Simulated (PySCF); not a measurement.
# CH3F2OY: results and run times by method

CH3F2OY has 8 atoms, and is taken here as neutral and with spin multiplicity 1. A run at the CCSD(T)/def2-TZVP level (182 basis functions) needed 9.6 min in PySCF, on 2 threads of an Intel Xeon 6975P-C (Granite Rapids). Every run below took under ten minutes.

Neighbour distances: Y–F 2.01 Å, Y–O 2.01 Å, C–O 1.39 Å, C–H 1.10 Å. Single points, run with PySCF 2.14.0. Settings: density fitting; core potential.

| Method | Basis | Energy (hartree) | Correlation energy (hartree) | HOMO–LUMO gap (eV) | Dipole (D) | Wall time | Hardware | Notes |
| --- | --- | --- | --- | --- | --- | --- | --- | --- |
| PBE-D4 | def2-TZVPP (222 functions) | −353.20444 | – | 3.63 | 2.16 | 22 s | 2 threads, Intel Xeon Platinum 8259CL (Cascade Lake) |  |
| SVWN5 | def2-TZVPP (222 functions) | −351.23826 | – | 3.65 | 2.32 | 17 s | 2 threads, Intel Xeon Platinum 8259CL (Cascade Lake) |  |
| r²SCAN-D4 | def2-TZVPP (222 functions) | −353.39208 | – | 4.43 | 2.15 | 31 s | 2 threads, Intel Xeon Platinum 8259CL (Cascade Lake) |  |
| B3LYP-D4 | def2-TZVPP (222 functions) | −353.54610 | – | 5.34 | 2.22 | 14 s | 2 threads, Intel Xeon Platinum 8259CL (Cascade Lake) |  |
| PBE0-D4 | def2-TZVPP (222 functions) | −353.18792 | – | 5.93 | 2.19 | 14 s | 2 threads, Intel Xeon Platinum 8259CL (Cascade Lake) |  |
| ωB97M-V | def2-TZVPP (222 functions) | −353.35157 | – | 9.61 | 2.15 | 78 s | 2 threads, Intel Xeon Platinum 8259CL (Cascade Lake) |  |
| B2PLYP | def2-TZVPP (222 functions) | −353.25311 | – | – | – | 14 s | 2 threads, Intel Xeon Platinum 8259CL (Cascade Lake) | 4 frozen orbitals |
| MP2 | def2-TZVPP (222 functions) | −352.79272 | −1.17609 | – | – | 4.8 s | 2 threads, Intel Xeon Platinum 8259CL (Cascade Lake) | 4 frozen orbitals |
| CCSD(T) | def2-SVP (102 functions) | −352.14863 | −0.92539 | – | – | 2.7 min | 2 threads, Intel Xeon Platinum 8259CL (Cascade Lake) | 4 frozen orbitals |
| CCSD(T) | def2-TZVP (182 functions) | −352.81183 | −1.20000 | – | – | 9.6 min | 2 threads, Intel Xeon 6975P-C (Granite Rapids) | 4 frozen orbitals |

At the same numerical settings on the same kind of machine, ωB97M-V/def2-TZVPP took about 3.5 times as long as PBE-D4/def2-TZVPP, B2PLYP/def2-TZVPP about 0.64 times and MP2/def2-TZVPP about 0.22 times. A ratio under one can come from fewer iterations or a quieter host. No ratio to PBE-D4/def2-TZVPP is drawn for CCSD(T)/def2-SVP or CCSD(T)/def2-TZVP, since the runs differ in hardware or settings.

The CCSD(T)/def2-TZVP run was launched with `python input.py`.

Times are wall-clock times, each measured once on a host shared with other jobs, which makes it rough. Results belong to these settings; their convergence is not shown here.
